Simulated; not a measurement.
# The cost of calculations on MnTe

The system is a crystal of composition MnTe. A run at the r²SCAN level (2 atoms, 12×12×12 k mesh) finished in 4.3 min, on 1 thread of an Arm Neoverse V1. Every run below took under five minutes.

Cell: 2 atoms, space group Fm-3m, edges of 4.228 Å, angles of 60°, 26.73 Å³ per atom. Single points with forces, stress and populations, run with an electronic-structure code. Settings: spin-polarised.
- PBE (plane waves to 420 eV with PAW; 6×6×6 mesh): 3.9 s on 1 thread of an Intel Xeon at 2.7 GHz; no gap, pressure −4.5 GPa, net moment 4.72 μB
- r²SCAN (plane waves to 500 eV with PAW; 12×12×12 mesh; also analysis of states): 4.3 min on 1 thread of an Arm Neoverse V1; no gap, pressure −2.7 GPa, net moment 5.00 μB

No cost ratio is given, since the runs differ in hardware and settings.

The r²SCAN run was launched with `dft run input.yaml --threads 1 --pin off --max-ram 3072MiB --backend cpu --events-out ev --progress --plain --runs-dir out`.

Each time is the wall time of a single run on a shared host, where other jobs can slow it. The program was a development build of December 2026, and later builds may differ in speed. With spin, its times can include a search for a lower state. Some runs may not have reached the lowest state. Results belong to these settings; their convergence is not shown here.
